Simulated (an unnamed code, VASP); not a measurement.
# BaPd2O3 at 2 levels of theory: results, times and hardware

The system is a crystal of composition BaPd2O3. A relaxation of cell and atoms at the r²SCAN+rVV10 level (6 atoms, 12×12×4 k mesh) took 56 min in VASP, with 4 MPI ranks on an Intel Xeon Platinum 8559C (Emerald Rapids).

Starting cell: 6 atoms, space group P3m1, edges of 3.663, 3.663 and 8.270 Å, angles of 90°, 90° and 120°, 16.01 Å³ per atom. Relaxation of cell and atoms, run with VASP 6.6.1. Settings: plane waves to 660 eV with PAW (Ba_sv, O, Pd); a 12×12×4 k mesh; no spin polarisation. r²SCAN+rVV10 took 56 min with 4 MPI ranks on an Intel Xeon Platinum 8559C (Emerald Rapids). Result: relaxed volume 16.30 Å³/atom, no gap.

The time of r²SCAN+rVV10 includes a first relaxation with PBE, which took 9.6 min.

Starting cell: 6 atoms, space group P3m1, edges of 3.531, 3.531 and 8.581 Å, angles of 90°, 90° and 120°, 15.44 Å³ per atom. Relaxation of cell and atoms, computed with the unnamed code. Settings: plane waves to 420 eV with PAW; a 9×9×4 k mesh; no spin polarisation; PBEsol. Result: relaxed volume 16.01 Å³/atom, no gap.

Each step of the r²SCAN+rVV10 run was launched with `mpirun -np 4 vasp_std > vasp.out`.

Each time is the wall time of a single run on a shared host, where other jobs can slow it. The unnamed code was a development build of December 2026. Results belong to these settings; their convergence is not shown here.
